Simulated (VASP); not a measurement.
# Hf16N15: results and run times by method

The system is a supercell of composition Hf16N15. A run at the r²SCAN level (31 atoms, 2×2×2 k mesh) finished in 45 min in VASP, with 1 MPI rank on an AMD EPYC (Zen 5).

Cell: 31 atoms, edges of 7.877 Å, angles of 109.5°, 12.14 Å³ per atom. Single points with forces and stress, computed with VASP 6.6.1. Settings: a 2×2×2 k mesh; no spin polarisation.
- LDA (plane waves to 520 eV with PAW (Hf_pv, N)): 27 min with 1 MPI rank on an Intel Xeon (Emerald Rapids); no gap, pressure −10.1 GPa, largest force 0.403 eV/Å
- PBEsol (plane waves to 520 eV with PAW (Hf_pv, N)): 13 min with 1 MPI rank on an Intel Xeon (Emerald Rapids); no gap, pressure −4.8 GPa, largest force 0.261 eV/Å
- r²SCAN (plane waves to 580 eV with PAW (Hf_pv, N)): 45 min with 1 MPI rank on an AMD EPYC (Zen 5); no gap, pressure −1.0 GPa, largest force 0.231 eV/Å

No ratio to LDA is drawn for r²SCAN, since the runs differ in hardware and settings. The time of r²SCAN includes a first step with PBE, which took 14 min.

Each step of the r²SCAN run was launched with `mpirun -np 1 vasp_std > vasp.out`.

Times are wall-clock times, each measured once on a host shared with other jobs, which makes it rough. The 2×2×2 mesh is coarse, and a denser one would cost more. Results belong to these settings; their convergence is not shown here.
